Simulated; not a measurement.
# CH6O2Si2 at 11 levels of theory: results, times and hardware

CH6O2Si2 (SMILES O=CO[SiH2][SiH3]) has 11 atoms, and is taken here as neutral and with spin multiplicity 1. A run at the CCSD(T)/def2-TZVPP level (261 basis functions) finished in 3.0 min, on 4 threads of an Arm Neoverse V1. Every run below took under five minutes.

Neighbour distances include: Si–Si 2.34 Å, Si–O 1.71 Å, C–O 1.20 to 1.32 Å, Si–H 1.48 to 1.49 Å. Single points, run with an electronic-structure code. Each one ran with 4 threads of an Arm Neoverse V1.

| Method | Basis | Energy (hartree) | Correlation energy (hartree) | HOMO–LUMO gap (eV) | Dipole (D) | Wall time | Notes |
| --- | --- | --- | --- | --- | --- | --- | --- |
| BLYP-D4 | def2-TZVPP (261 functions) | −771.25540 | – | 5.30 | – | 2.2 s |  |
| revPBE-D4 | def2-TZVPP (261 functions) | −771.12781 | – | 5.32 | – | 2.1 s |  |
| B97M-V | def2-TZVPP (261 functions) | −771.09069 | – | 6.00 | – | 11 s |  |
| r²SCAN-D4 | def2-TZVPP (261 functions) | −771.13555 | – | 5.86 | 1.29 | 5.5 s | also forces |
| BHLYP-D4 | def2-TZVPP (261 functions) | −771.19666 | – | 9.81 | – | 3.4 s |  |
| HSE06-D4 | def2-TZVPP (261 functions) | −770.81248 | – | 6.91 | – | 3.5 s |  |
| PBE0-D4 | def2-TZVPP (261 functions) | −770.83538 | – | 7.69 | – | 3.3 s |  |
| PBE-QIDH | def2-TZVPP (261 functions) | −770.62956 | – | – | – | 6.5 s | 13 frozen orbitals |
| MP2 | def2-QZVPP (491 functions) | −770.05961 | −0.93381 | – | – | 31 s | 13 frozen orbitals |
| RPA@PBE | def2-TZVPP (261 functions) | −770.47433 | −1.45279 | – | – | 5.5 s | 13 frozen orbitals |
| CCSD(T) | def2-TZVPP (261 functions) | −770.04681 | −0.94781 | – | – | 3.0 min | 13 frozen orbitals |

At the same numerical settings on the same kind of machine, PBE-QIDH/def2-TZVPP took about 2.9 times as long as BLYP-D4/def2-TZVPP, RPA@PBE/def2-TZVPP about 2.5 times and CCSD(T)/def2-TZVPP about 80 times. No ratio to BLYP-D4/def2-TZVPP is drawn for r²SCAN-D4/def2-TZVPP or MP2/def2-QZVPP, since the runs differ in settings.

Each time is the wall time of a single run on a host shared with other jobs, which makes it rough. The times of the program are those of a development build of December 2026. Unless noted, its times include a search for a lower state from other starts. The results hold for the settings shown, and need not be converged.
